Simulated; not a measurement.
# Timings for C3H9SSb: HF and r²SCAN

C3H9SSb (SMILES C[S][Sb]([CH3])[CH3]) has 14 atoms, and is taken here as neutral and with spin multiplicity 1. A run at the r²SCAN-D4/def2-SVP level (131 basis functions) took 3.6 s, on 2 threads of an Arm Neoverse V1. Every run below took under ten seconds.

Neighbour distances: Sb–S 2.45 Å, C–Sb 2.18 Å, C–S 1.82 Å, C–H 1.08 to 1.09 Å. Single points, computed with an electronic-structure code. Each one ran with 2 threads of an Arm Neoverse V1.

| Method | Basis | Energy (hartree) | Wall time | Notes |
| --- | --- | --- | --- | --- |
| r²SCAN-D4 | def2-SVP (131 functions) | −757.96567 | 3.6 s | no search from other starts; core potential |
| HF | STO-3G (60 functions) | −6762.04388 | 0.69 s |  |

No ratio is drawn from the two times, since the runs differ in settings.

The r²SCAN-D4/def2-SVP run was launched with `dft run input.yaml --threads 2 --pin off --max-ram 4350MiB --events-out events.jsonl --progress --plain --runs-dir runs`.

Each time is the wall time of a single run on a host shared with other jobs, which makes it rough. The times of the program are those of a development build of December 2026. Unless noted, its times include a search for a lower state from other starts. Results belong to these settings; their convergence is not shown here.
